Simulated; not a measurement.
# How long does PBE0 take for CH5AlBN?

CH5AlBN (SMILES CB=[N][AlH2]) has 9 atoms, and is taken here as neutral and with spin multiplicity 3, which need not be its ground state. A run at the PBE0/def2-TZVPD level (199 basis functions) finished in 21 s, on 2 threads of an Intel Xeon at 2.5 GHz (Skylake/Cascade Lake). Every run below took under a minute.

Neighbour distances include: Al–N 1.78 Å, B–N 1.26 Å, B–C 1.53 Å, Al–H 1.59 Å. Single point, run with an electronic-structure code. Settings: def2-TZVPD (199 functions); unrestricted. PBE0 took 21 s on 2 threads of an Intel Xeon at 2.5 GHz (Skylake/Cascade Lake). Result: energy −362.80499 hartree.

Another geometry was used too. Neighbour distances include: Al–N 1.77 Å, B–N 1.27 Å, B–C 1.54 Å, Al–H 1.54 Å. Single point, run with an electronic-structure code. Settings: def2-SVP (85 functions); unrestricted; no search from other starts. r²SCAN-D4 took 3.9 s on 2 threads of an Intel Xeon at 2.5 GHz (Skylake/Cascade Lake). Result: energy −362.76192 hartree.

The PBE0/def2-TZVPD run was launched with `dft run input.yaml --threads 2 --pin off --max-ram 4350MiB --events-out events.jsonl --progress --plain --runs-dir runs`.

Times are wall-clock times, each measured once on a shared host, where other jobs can slow it. The times of the program are those of a development build of December 2026. Unless noted, its times include a search for a lower state from other starts. The results hold for the settings shown, and need not be converged.
